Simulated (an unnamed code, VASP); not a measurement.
# How long does r²SCAN take for TiSi?

The system is a crystal of composition TiSi. A relaxation of cell and atoms at the r²SCAN level (4 atoms, 12×12×12 k mesh) finished in 2.2 min in the unnamed code, on 1 thread of an Intel Xeon at 2.5 GHz (Skylake/Cascade Lake).

Starting cell: 4 atoms, space group Pm-3m, edges of 4.452 Å, angles of 60°, 15.60 Å³ per atom. Relaxation of cell and atoms, computed with the unnamed code. Further output: fields on a grid. Settings: plane waves to 500 eV with PAW; a 12×12×12 k mesh; no spin polarisation. r²SCAN took 2.2 min on 1 thread of an Intel Xeon at 2.5 GHz (Skylake/Cascade Lake). Result: relaxed volume 14.89 Å³/atom, no gap.

Starting cell: 4 atoms, space group Pm-3m, edges of 4.430 Å, angles of 60°, 15.36 Å³ per atom. Relaxation of cell and atoms, computed with VASP 6.6.1. Settings: plane waves to 600 eV with PAW (Si, Ti_sv); a 12×12×12 k mesh; no spin polarisation; PBEsol. Result: relaxed volume 14.61 Å³/atom, no gap.

The r²SCAN run was launched with `dft run input.yaml --threads 1 --pin off --max-ram 2560MiB --backend cpu --events-out ev --progress --plain --runs-dir out`.

Times are wall-clock times, each measured once on a host shared with other jobs, which makes it rough. The unnamed code was a development build of December 2026, and later builds may differ in speed. The results hold for the settings shown, and need not be converged.
